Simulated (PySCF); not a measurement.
# C2H5BN2 at 5 levels of theory: results, times and hardware

C2H5BN2 (SMILES C#CB(N)N) has 10 atoms, and is taken here as neutral and with spin multiplicity 1. An NMR calculation at the B3LYP/pcSseg-2 level (250 basis functions) took 22 s in PySCF, on 1 thread of an AMD EPYC 7R43 (Zen 3). Every run below took under a minute.

Neighbour distances include: C–C 1.22 Å, B–N 1.41 Å, B–C 1.55 Å, N–H 1.01 Å. NMR calculations, computed with PySCF 2.14.0 (with in-house routines). Settings: pcSseg-2 (250 functions); density fitting. Each run used 1 thread of an AMD EPYC 7R43 (Zen 3).

| Method | Mean C shielding (ppm) | Mean H shielding (ppm) | HOMO–LUMO gap (eV) | Wall time |
| --- | --- | --- | --- | --- |
| B97-D | 91.9 | 29.23 | 5.05 | 38 s |
| PBE | 87.3 | 28.96 | 4.95 | 38 s |
| B3LYP | 87.2 | 29.19 | 6.81 | 22 s |
| B97-2 | 92.5 | 29.15 | 6.97 | 21 s |
| PBE0 | 89.9 | 29.00 | 7.27 | 24 s |

On like hardware and at like settings, PBE0 took about 0.64 times as long as PBE. A ratio under one can come from fewer iterations or a quieter host.

Each time is the wall time of a single run on a host shared with other jobs, which makes it rough. The results hold for the settings shown, and need not be converged.
